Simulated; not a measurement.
# What LDA and CCSD(T) cost for C3H4BFO3

C3H4BFO3 (SMILES O[B-]1(F)OC=CC=[O+]1) has 12 atoms, and is taken here as neutral and with spin multiplicity 1. A run at the CCSD(T)/def2-SVP level (132 basis functions) took 30 s, on 4 threads of an Arm Neoverse V1.

Neighbour distances include: B–F 1.36 Å, C–O 1.27 Å, B–O 1.38 to 1.55 Å, C–C 1.38 Å. Single points, run with an electronic-structure code. Each run used 4 threads of an Arm Neoverse V1.

| Method | Basis | Energy (hartree) | Correlation energy (hartree) | HOMO–LUMO gap (eV) | Dipole (D) | Wall time | Notes |
| --- | --- | --- | --- | --- | --- | --- | --- |
| LDA | def2-TZVPP (304 functions) | −463.88171 | – | 3.35 | – | 2.1 s |  |
| BLYP-D4 | def2-TZVPP (304 functions) | −467.36799 | – | 3.43 | – | 3.4 s |  |
| B97M-V | def2-TZVPP (304 functions) | −467.35635 | – | 3.90 | – | 15 s |  |
| r²SCAN-D4 | def2-TZVPP (304 functions) | −467.21550 | – | 3.80 | 5.91 | 8.5 s | also forces |
| HSE06-D4 | def2-TZVPP (304 functions) | −466.91900 | – | 4.72 | – | 5.5 s |  |
| PBE0-D4 | def2-TZVPP (304 functions) | −466.94123 | – | 5.50 | – | 5.5 s |  |
| r²SCAN0-D4 | def2-TZVPP (304 functions) | −467.14992 | – | 5.74 | – | 8.5 s |  |
| B2PLYP | def2-TZVPP (304 functions) | −467.12241 | – | – | – | 11 s | 8 frozen orbitals |
| MP2 | def2-TZVPP (304 functions) | −466.50666 | −1.50791 | – | – | 7.0 s | 8 frozen orbitals |
| RPA@PBE | def2-TZVPP (304 functions) | −467.22353 | −2.32192 | – | – | 13 s | 8 frozen orbitals |
| CCSD(T) | def2-SVP (132 functions) | −465.70527 | −1.26308 | – | – | 30 s | 8 frozen orbitals |

At the same numerical settings on the same kind of machine, B2PLYP/def2-TZVPP took about 5.0 times as long as LDA/def2-TZVPP, MP2/def2-TZVPP about 3.3 times and RPA@PBE/def2-TZVPP about 5.9 times. No ratio to LDA/def2-TZVPP is drawn for r²SCAN-D4/def2-TZVPP or CCSD(T)/def2-SVP, since the runs differ in settings.

The CCSD(T)/def2-SVP run was launched with `dft run in.yaml --threads 4 --pin off --events-out ev --progress --plain --max-ram 11315MiB`.

Each time is the wall time of a single run on a host shared with other jobs, which makes it rough. The program was a development build of December 2026, and later builds may differ in speed. Unless noted, its times include a search for a lower state from other starts. The results hold for the settings shown, and need not be converged.
